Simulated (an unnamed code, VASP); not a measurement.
# ScF: results and run times by method

The system is a crystal of composition ScF. A relaxation of cell and atoms at the r²SCAN level (2 atoms, 24×24×16 k mesh) took 2.4 min in the unnamed code, on 1 thread of an Arm Neoverse V2.

Starting cell: 2 atoms, space group P-6m2, edges of 2.998, 2.998 and 3.482 Å, angles of 90°, 90° and 120°, 13.55 Å³ per atom. Relaxation of cell and atoms, run with the unnamed code. Settings: plane waves to 500 eV with PAW; a 24×24×16 k mesh; no spin polarisation. r²SCAN took 2.4 min on 1 thread of an Arm Neoverse V2. Result: relaxed volume 13.53 Å³/atom, no gap.

Starting cell: 2 atoms, space group P-6m2, edges of 3.142, 3.142 and 3.225 Å, angles of 90°, 90° and 120°, 13.79 Å³ per atom. Relaxation of cell and atoms, computed with VASP 6.6.1. Settings: plane waves to 600 eV with PAW (F, Sc_sv); a 7×7×6 k mesh; no spin polarisation; PBE. Result: relaxed volume 14.17 Å³/atom, no gap.

The r²SCAN run was launched with `dft run input.yaml --threads 1 --pin off --max-ram 2560MiB --backend cpu --events-out ev --progress --plain --runs-dir out`.

Times are wall-clock times, each measured once on a shared host, where other jobs can slow it. The unnamed code was a development build of December 2026, and later builds may differ in speed. The results hold for the settings shown, and need not be converged.
